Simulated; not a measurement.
# What r²SCAN and PBE0 cost for SiH2O2Cl

SiH2O2Cl (SMILES [O-][SiH](O)Cl) has 6 atoms, and is taken here with a charge of −1 and with spin multiplicity 3, which need not be its ground state. A run at the PBE0/def2-TZVPD level (187 basis functions) needed 31 s, on 2 threads of an Arm Neoverse V1. Every run below took under a minute.

Neighbour distances: Si–Cl 2.19 Å, Si–O 1.57 to 1.70 Å, Si–H 1.50 Å, O–H 0.96 Å. Single point, computed with an electronic-structure code. Settings: def2-TZVPD (187 functions); unrestricted. PBE0 took 31 s on 2 threads of an Arm Neoverse V1. Result: energy −901.01914 hartree.

Another geometry was used too. Neighbour distances: Si–Cl 2.16 Å, Si–O 1.53 to 1.67 Å, Si–H 1.46 Å, O–H 0.95 Å. Single point, computed with an electronic-structure code. Settings: def2-SVPD (113 functions); unrestricted; no search from other starts. r²SCAN-D4 took 5.1 s on 2 threads of an Arm Neoverse V1. Result: energy −900.87612 hartree.

The PBE0/def2-TZVPD run was launched with `dft run input.yaml --threads 2 --pin off --max-ram 4350MiB --events-out events.jsonl --progress --plain --runs-dir runs`.

Each time is the wall time of a single run on a host shared with other jobs, which makes it rough. The program was a development build of December 2026, and later builds may differ in speed. Unless noted, its times include a search for a lower state from other starts. The results hold for the settings shown, and need not be converged.
